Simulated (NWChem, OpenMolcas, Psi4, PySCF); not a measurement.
# C2H5N: results and run times by method

C2H5N has 8 atoms, and is taken here with a charge of +1 and with spin multiplicity 2. A run at the CCSD(T)/6-311+G** level (96 basis functions) finished in PySCF, on 1 thread of an Arm Neoverse V2.

Neighbour distances: C–N 1.26 Å, C–C 1.49 Å, N–H 1.02 Å, C–H 1.09 to 1.10 Å. Single points, computed with Psi4 1.11. Settings: 6-311+G** (96 functions); unrestricted.

| Method | Energy (hartree) | Correlation energy (hartree) | Wall time | Hardware | Notes |
| --- | --- | --- | --- | --- | --- |
| PBE | −133.44818 | – | 43 s | 1 thread, AMD EPYC 7B13 (Zen 3) | also forces |
| revPBE | −133.58949 | – | 46 s | 1 thread, Intel Xeon Platinum 8488C (Sapphire Rapids) | also forces |
| r²SCAN | −133.54084 | – | 89 s | 1 thread, Intel Xeon Platinum 8488C (Sapphire Rapids) | also forces |
| HF | −132.78548 | – | 3.3 s | 1 thread, Intel Xeon 6975P-C (Granite Rapids) |  |
| B3LYP | −133.62472 | – | 56 s | 1 thread, AMD EPYC 7R43 (Zen 3) |  |
| HSE06 | −133.46881 | – | 85 s | 1 thread, AMD EPYC 7B13 (Zen 3) | also forces |
| PBE0 | −133.45673 | – | 49 s | 1 thread, AMD EPYC 7R43 (Zen 3) |  |
| DSD-PBEP86 | −133.33375 | – | 26 s | 1 thread, Intel Xeon 6975P-C (Granite Rapids) | 3 frozen orbitals; density fitting for correlation |
| MP2 | −133.20410 | −0.41861 | 5.7 s | 1 thread, Intel Xeon 6975P-C (Granite Rapids) | 3 frozen orbitals |
| MP3 | −133.23551 | −0.45003 | 17 s | 1 thread, Intel Xeon 6975P-C (Granite Rapids) | 3 frozen orbitals |
| CCSD | −133.24847 | −0.46299 | 1.7 min | 1 thread, AMD EPYC 7R43 (Zen 3) | 3 frozen orbitals |

On like hardware and at like settings, r²SCAN took about 1.9 times as long as revPBE. No ratio to revPBE is drawn for the other higher levels, since the runs differ in hardware and settings. MP2 gives 90 % of the correlation energy of CCSD. The T1 diagnostic reaches 0.046, so coupled cluster is less dependable here than usual.

The geometry is the same as above. Single points, computed with PySCF 2.14.0. Settings: 6-311+G** (96 functions); unrestricted.

| Method | Energy (hartree) | Correlation energy (hartree) | Hardware | Notes |
| --- | --- | --- | --- | --- |
| PBE | −133.44818 | – | 1 thread, Arm Neoverse V2 |  |
| r²SCAN | −133.54085 | – | 1 thread, Arm Neoverse V2 |  |
| B3LYP | −133.62472 | – | 1 thread, Arm Neoverse V2 |  |
| B2PLYP | −133.47810 | – | 1 thread, Arm Neoverse N1 | 3 frozen orbitals |
| CCSD(T) | −133.26577 | −0.48029 | 1 thread, Arm Neoverse V2 | 3 frozen orbitals |

The geometry is the same as above. Single points, run with NWChem 7.3.0. Settings: 6-311+G** (96 functions); unrestricted.

| Method | Energy (hartree) | Correlation energy (hartree) | Hardware | Notes |
| --- | --- | --- | --- | --- |
| PBE | −133.44818 | – | 1 thread, Intel Xeon Platinum 8581C (Emerald Rapids) |  |
| r²SCAN | −133.54082 | – | 1 thread, Intel Xeon Platinum 8581C (Emerald Rapids) |  |
| HF | −132.78548 | – | 1 thread, AMD EPYC 9R14 (Zen 4) |  |
| PBE0 | −133.45673 | – | 1 thread, Intel Xeon Platinum 8581C (Emerald Rapids) |  |
| B2PLYP | −133.47810 | – | 1 thread, Intel Xeon Platinum 8488C (Sapphire Rapids) | 3 frozen orbitals |
| MP2 | −133.20410 | −0.41861 | 1 thread, AMD EPYC 9R14 (Zen 4) | 3 frozen orbitals |

The geometry is the same as above. Single points, computed with OpenMolcas 26.06. Each one ran with 1 thread of an Arm Neoverse V1.

| Method | Basis | Energy (hartree) | Notes |
| --- | --- | --- | --- |
| PBE | 6-311+G** (96 functions) | −133.44818 | unrestricted |
| r²SCAN | 6-311+G** (96 functions) | −133.54083 | unrestricted |
| HF | 6-311+G** (96 functions) | −132.78548 | unrestricted |
| PBE0 | 6-311+G** (96 functions) | −133.45673 | unrestricted |
| CCSD(T) | ANO-XS-VDZP (67 functions) | −133.26939 | 3 frozen orbitals; restricted open-shell; DKH2 |

The CCSD(T)/6-311+G** run was launched with `OMP_NUM_THREADS=1 python run.py`.

Each time is the wall time of a single run on a shared host, where other jobs can slow it. Results belong to these settings; their convergence is not shown here.
